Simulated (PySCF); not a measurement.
# What KT2 and PBE0 cost for C8H14Si

C8H14Si (SMILES C=C[Si](C=C)(C=C)CC) has 23 atoms, and is taken here as neutral and with spin multiplicity 1. An NMR calculation at the PBE0/pcSseg-1 level (230 basis functions) took 28 s in PySCF, on 2 threads of an Intel Xeon 6975P-C (Granite Rapids). Every run below took under a minute.

Neighbour distances: Si–C 1.88 to 1.89 Å, C–C 1.34 to 1.53 Å, C–H 1.10 Å. NMR calculations, run with PySCF 2.14.0 (with in-house routines). Settings: pcSseg-1 (230 functions); density fitting. Hardware for each run: 2 threads of an Intel Xeon 6975P-C (Granite Rapids).

| Method | Mean C shielding (ppm) | Mean H shielding (ppm) | HOMO–LUMO gap (eV) | Wall time | Notes |
| --- | --- | --- | --- | --- | --- |
| KT2 | 80.8 | 26.88 | 4.88 | 28 s |  |
| PBE0 | 74.1 | 26.86 | 6.97 | 28 s | also field gradients and fields on a grid |

No cost ratio is given, since the runs differ in settings.

Times are wall-clock times, each measured once on a host shared with other jobs, which makes it rough. Results belong to these settings; their convergence is not shown here.
